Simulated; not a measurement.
# What r²SCAN and CCSD(T) cost for CH4BISi

CH4BISi (SMILES BC[Si]I) has 8 atoms, and is taken here as neutral and with spin multiplicity 1. A run at the CCSD(T)/def2-SVP level (92 basis functions) needed 18 s, on 1 thread of an Intel Xeon at 2.5 GHz (Skylake/Cascade Lake). Every run below took under a minute.

Neighbour distances include: Si–I 2.53 Å, Si–C 1.93 Å, B–C 1.55 Å, C–H 1.10 to 1.11 Å. Single points, run with an electronic-structure code. Settings: core potential. Each one ran with 1 thread of an Intel Xeon at 2.5 GHz (Skylake/Cascade Lake).
- PBE0 (def2-TZVPD, 212 functions; also forces): 25 s; energy −652.38136 hartree, HOMO–LUMO gap 3.69 eV, dipole 1.86 D
- MP2 (def2-TZVPP, 210 functions; 11 frozen orbitals): 23 s; energy −651.36474 hartree, correlation energy −0.87064 hartree
- CCSD(T) (def2-SVP, 92 functions; 11 frozen orbitals): 18 s; energy −650.79803 hartree, correlation energy −0.48603 hartree

No ratio to PBE0/def2-TZVPD is drawn for MP2/def2-TZVPP or CCSD(T)/def2-SVP, since the runs differ in settings.

Another geometry was used too. Neighbour distances include: Si–I 2.52 Å, Si–C 1.94 Å, B–C 1.55 Å, C–H 1.09 Å. Single point, run with an electronic-structure code. Settings: def2-SVP (92 functions); no search from other starts; core potential. r²SCAN-D4 took 4.2 s on 1 thread of an Intel Xeon at 2.5 GHz (Skylake/Cascade Lake). Result: energy −652.43349 hartree.

The CCSD(T)/def2-SVP run was launched with `dft run input.yaml --threads 1 --pin off --max-ram 2610MiB --events-out events.jsonl --progress --plain --runs-dir runs`.

Times are wall-clock times, each measured once on a shared host, where other jobs can slow it. The times of the program are those of a development build of December 2026. Unless noted, its times include a search for a lower state from other starts. The results hold for the settings shown, and need not be converged.
